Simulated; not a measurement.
Timings for C2H5OSi: PBE, CCSD(T) and more

C2H5OSi has 9 atoms, and is taken here with a charge of +1 and with spin multiplicity 1. A run at the CCSD(T)/def2-TZVPP level (205 basis functions) needed 35 s, on 2 threads of an Intel Xeon. Every run below took under a minute.

Neighbour distances include: Si–C 1.76 Å, C–O 1.51 Å, C–C 1.36 Å, Si–H 1.47 to 1.48 Å. Single points, computed with an electronic-structure code. Settings: def2-TZVPP (205 functions). Each run used 2 threads of an Intel Xeon.

Method     Energy (hartree)  Correlation energy (hartree)  HOMO–LUMO gap (eV)  Wall time  Notes
PBE-D4     −443.24848        –                             –                   2.2 s
r²SCAN-D4  −443.46396        –                             –                   3.1 s
B3LYP-D4   −443.61250        –                             –                   2.4 s
PBE0-D4    −443.27998        –                             4.38                2.6 s
ωB97M-V    −443.49815        –                             –                   7.0 s
CCSD(T)    −442.82794        −0.71296                      –                   35 s       8 frozen orbitals

On like hardware and at like settings, r²SCAN-D4 took about 1.4 times as long as PBE-D4, ωB97M-V about 3.3 times and CCSD(T) about 16 times.

The CCSD(T) run was launched with:
    dft run in.yaml --threads 2 --pin off --events-out ev --progress --plain --max-ram 4352MiB

Each time is the wall time of a single run on a shared host, where other jobs can slow it. The program was a development build of December 2026, and later builds may differ in speed. Unless noted, its times include a search for a lower state from other starts. Results belong to these settings; their convergence is not shown here.
